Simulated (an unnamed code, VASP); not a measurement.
# How long does G₀W₀@PBE take for MgI2?

The system is a crystal of composition MgI2. A run at the G₀W₀@PBE level (3 atoms, 6×6×2 k mesh) finished in 24 s in the unnamed code, on one NVIDIA H100 GPU and 2 threads of an AMD EPYC 7R13 (Zen 3).

Cell: 3 atoms, space group P-3m1, edges of 4.140, 4.140 and 6.880 Å, angles of 90°, 90° and 120°, 34.04 Å³ per atom. Single points, run with the unnamed code. Settings: no spin polarisation.

| Method | Basis | k mesh | Gap (eV) | Pressure (GPa) | Largest force (eV/Å) | Wall time | Hardware | Notes |
| --- | --- | --- | --- | --- | --- | --- | --- | --- |
| PBE-D3(BJ) | PAW, 420 eV | 6×6×4 | 3.49 | −0.9 | 0.247 | 3.5 s | 2 threads, Arm Neoverse N1 | also forces and stress |
| r²SCAN | PAW, 500 eV | 8×8×4 | 4.12 | 0.1 | 0.299 | 30 s | 2 threads, Intel Xeon at 2.5 GHz (Skylake/Cascade Lake) | also forces, stress and fields on a grid |
| HSE06 | PAW, 420 eV | 6×6×4 | 4.44 | −0.1 | 0.371 | 35 s | 1 × NVIDIA H100 + 2 threads, AMD EPYC 7R13 (Zen 3) | also forces, stress and bands on a path |
| PBE0 | PAW, 420 eV | 6×6×4 | 5.14 | −0.1 | 0.363 | 32 s | 1 × NVIDIA H100 + 2 threads, AMD EPYC 7R13 (Zen 3) | also forces, stress and bands on a path |
| G₀W₀@HSE06 | PAW, 420 eV | 6×6×2 | 5.53 | – | – | 24 s | 1 × NVIDIA H100 + 2 threads, AMD EPYC 7R13 (Zen 3) | 304 empty bands; screening to 120 eV; contour deformation |
| G₀W₀@PBE | PAW, 420 eV | 6×6×2 | 5.20 | – | – | 24 s | 1 × NVIDIA H100 + 2 threads, AMD EPYC 7R13 (Zen 3) | 756 empty bands; screening to 220 eV; contour deformation |

No ratio to PBE-D3(BJ) is drawn for the higher levels, since the runs differ in hardware and settings. From PBE-D3(BJ) to HSE06 the gap goes from 3.49 to 4.44 eV. The 5.53 eV of G₀W₀@HSE06 is a quasiparticle gap; its starting point has 4.44 eV.

The cell is the same as above. Single points, run with VASP 6.6.1. Settings: no spin polarisation.

| Method | Basis | k mesh | Gap (eV) | Pressure (GPa) | Largest force (eV/Å) | Hardware | Notes |
| --- | --- | --- | --- | --- | --- | --- | --- |
| LDA | PAW (I, Mg), 520 eV | 12×12×4 | 3.31 | −2.1 | 0.388 | 1 MPI rank, Intel Xeon Platinum 8488C (Sapphire Rapids) | also forces and stress |
| r²SCAN | PAW (I, Mg), 520 eV | 12×12×4 | 4.09 | 0.0 | 0.317 | 1 MPI rank, Intel Xeon Platinum 8488C (Sapphire Rapids) | also forces and stress |
| HSE06 | PAW (I, Mg), 520 eV | 6×6×4 | 4.42 | −0.2 | 0.389 | 1 MPI rank, AMD EPYC (Zen 5) | also forces, stress and fields on a grid |
| G₀W₀@PBE | PAW (I_GW, Mg_GW), 300 eV | 3×3×2 | 5.34 | – | – | 4 MPI ranks, AMD EPYC 9R45 (Zen 5) | 944 bands; screening to 160 eV; PRECFOCK = Low |
| evGW₀@PBE | PAW (I_GW, Mg_GW), 500 eV | 4×4×2 | 5.45 | – | – | 4 MPI ranks, Intel Xeon 6975P-C (Granite Rapids) | 312 bands; screening to 120 eV; 4 iterations; PRECFOCK = Fast |

The gap is 0.78 eV wider with r²SCAN than with LDA. The 5.34 eV of G₀W₀@PBE is a quasiparticle gap; its starting point has 3.60 eV.

The starting cell is the same as above. Relaxations of cell and atoms, computed with the unnamed code. Settings: an 8×8×4 k mesh; no spin polarisation. Hardware for each run: 2 threads of an Arm Neoverse V2.

| Method | Basis | Relaxed volume (Å³/atom) | Gap (eV) | Wall time |
| --- | --- | --- | --- | --- |
| PBE | PAW, 420 eV | 40.16 | 3.63 | 29 s |
| r²SCAN | PAW, 500 eV | 36.28 | 4.24 | 46 s |

No ratio is drawn from the two times, since the runs differ in settings.

Starting cell: 3 atoms, space group P-3m1, edges of 4.131, 4.131 and 7.025 Å, angles of 90°, 90° and 120°, 34.60 Å³ per atom. Relaxation of cell and atoms, computed with the unnamed code. Further output: fields on a grid. Settings: plane waves to 420 eV with PAW; a 6×6×2 k mesh; no spin polarisation. HSE06 took 5.1 min on 2 threads of an Arm Neoverse V1. Result: relaxed volume 38.44 Å³/atom, gap 4.61 eV.

The HSE06 (unnamed code, relaxation) run was launched with `dft run input.yaml --threads 2 --pin off --max-ram 5120MiB --backend cpu --events-out ev --progress --plain --runs-dir out`.

Times are wall-clock times, each measured once on a shared host, where other jobs can slow it. Other jobs may have used the GPU too. The unnamed code was a development build of December 2026, and later builds may differ in speed. Gaps are read on the k mesh, which can miss the band edges. The results hold for the settings shown, and need not be converged.
